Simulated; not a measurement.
The cost of calculations on GeSiH2O

GeSiH2O has 5 atoms, and is taken here with a charge of −1 and with spin multiplicity 2. A run at the r²SCAN-D4/def2-SVPD level (101 basis functions) took 4.2 s, on 2 threads of an Arm Neoverse V2. Every run below took under ten seconds.

Neighbour distances: Ge–Si 2.43 Å, Si–O 1.54 Å. No bond of normal length joins GeSiO, H and H, which come within 1.99 Å. Single points, computed with an electronic-structure code. Settings: unrestricted. Each run used 2 threads of an Arm Neoverse V2.

Method     Basis                      Energy (hartree)  Wall time  Notes
r²SCAN-D4  def2-SVPD (101 functions)  −2442.44089       4.2 s      no search from other starts
HF         STO-3G (34 functions)      −2412.02155       1.1 s

No ratio is drawn from the two times, since the runs differ in settings.

The r²SCAN-D4/def2-SVPD run was launched with:
    dft run input.yaml --threads 2 --pin off --max-ram 4350MiB --events-out events.jsonl --progress --plain --runs-dir runs

Times are wall-clock times, each measured once on a shared host, where other jobs can slow it. The program was a development build of December 2026, and later builds may differ in speed. Unless noted, its times include a search for a lower state from other starts. Results belong to these settings; their convergence is not shown here.
